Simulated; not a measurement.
# Timings for C3H4O2: PBE, CCSD(T) and more

C3H4O2 has 9 atoms, and is taken here with a charge of +1 and with spin multiplicity 2. A run at the CCSD(T)/def2-SVP level (90 basis functions) took 1.9 min, on 1 thread of an Intel Xeon Platinum 8259CL (Cascade Lake).

Neighbour distances: C–O 1.20 Å, C–C 1.51 Å, C–H 1.09 to 1.11 Å. Single points, computed with an electronic-structure code. Settings: def2-SVP (90 functions); unrestricted. Each run used 1 thread of an Intel Xeon Platinum 8259CL (Cascade Lake).

| Method | Energy (hartree) | Correlation energy (hartree) | Wall time | Notes |
| --- | --- | --- | --- | --- |
| PBE | −266.29672 | – | 15 s |  |
| SVWN5 | −264.44900 | – | 7.2 s |  |
| r²SCAN | −266.44402 | – | 27 s |  |
| HF | −265.08772 | – | 15 s |  |
| B3LYP | −266.58300 | – | 13 s |  |
| CAM-B3LYP | −266.45288 | – | 21 s |  |
| PBE0 | −266.28136 | – | 17 s |  |
| MP2 | −265.79044 | −0.70272 | 11 s | 5 frozen orbitals |
| CCSD(T) | −265.86988 | −0.78215 | 1.9 min | 5 frozen orbitals |

No ratio to PBE is drawn for the higher levels, because of different settings or searches for a lower state. MP2 gives 90 % of the correlation energy of CCSD(T). The T1 diagnostic reaches 0.045, so coupled cluster is less dependable here than usual.

The CCSD(T) run was launched with `dft run run.yaml --threads 1 --pin off --max-ram 2610MiB --events-out events.jsonl --progress --plain --runs-dir runs`.

Each time is the wall time of a single run on a host shared with other jobs, which makes it rough. The program was a development build of December 2026, and later builds may differ in speed. Unless noted, its times include a search for a lower state from other starts. The results hold for the settings shown, and need not be converged.
